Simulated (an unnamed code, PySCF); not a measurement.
# How long does CCSD(T) take for C4H4BClS?

C4H4BClS (SMILES Bc1ccsc1Cl) has 11 atoms, and is taken here as neutral and with spin multiplicity 1. A run at the CCSD(T)/def2-SVP level (126 basis functions) finished in 17 s in the unnamed code, on 2 threads of an Arm Neoverse V2.

Neighbour distances include: C–Cl 1.72 Å, C–S 1.73 to 1.74 Å, C–C 1.36 to 1.45 Å, B–C 1.53 Å. Single points, computed with the unnamed code. Hardware for each run: 2 threads of an Arm Neoverse V2.
- MP2 (def2-TZVPP, 295 functions; 15 frozen orbitals): 9.6 s; energy −1036.65747 hartree, correlation energy −1.09266 hartree
- CCSD(T) (def2-SVP, 126 functions; 15 frozen orbitals): 17 s; energy −1036.02501 hartree, correlation energy −0.95688 hartree

No ratio is drawn from the two times, since the runs differ in settings.

Another geometry was used too. Neighbour distances include: C–Cl 1.76 Å, C–S 1.71 to 1.75 Å, C–C 1.34 to 1.48 Å, B–C 1.59 Å. TDDFT calculation with polarisability, computed with PySCF 2.14.0 (with in-house routines). Settings: def2-SVPD (186 functions); density fitting; B3LYP (5 singlets and 2 triplets). Result: lowest singlet excitation 4.01 eV, HOMO–LUMO gap 4.62 eV.

Another geometry was used too. Neighbour distances include: C–Cl 1.70 Å, C–S 1.73 Å, C–C 1.35 to 1.43 Å, B–C 1.53 Å. Single point, run with the unnamed code. Settings: def2-SVP (126 functions); no search from other starts. r²SCAN-D4 took 2.7 s on 2 threads of an Arm Neoverse V2. Result: energy −1037.47792 hartree, HOMO–LUMO gap 3.50 eV.

The CCSD(T)/def2-SVP run was launched with `dft run input.yaml --threads 2 --pin off --max-ram 5220MiB --events-out events.jsonl --progress --plain --runs-dir runs`.

Each time is the wall time of a single run on a host shared with other jobs, which makes it rough. The times of the unnamed code are those of a development build of December 2026. Unless noted, its times include a search for a lower state from other starts. The results hold for the settings shown, and need not be converged.
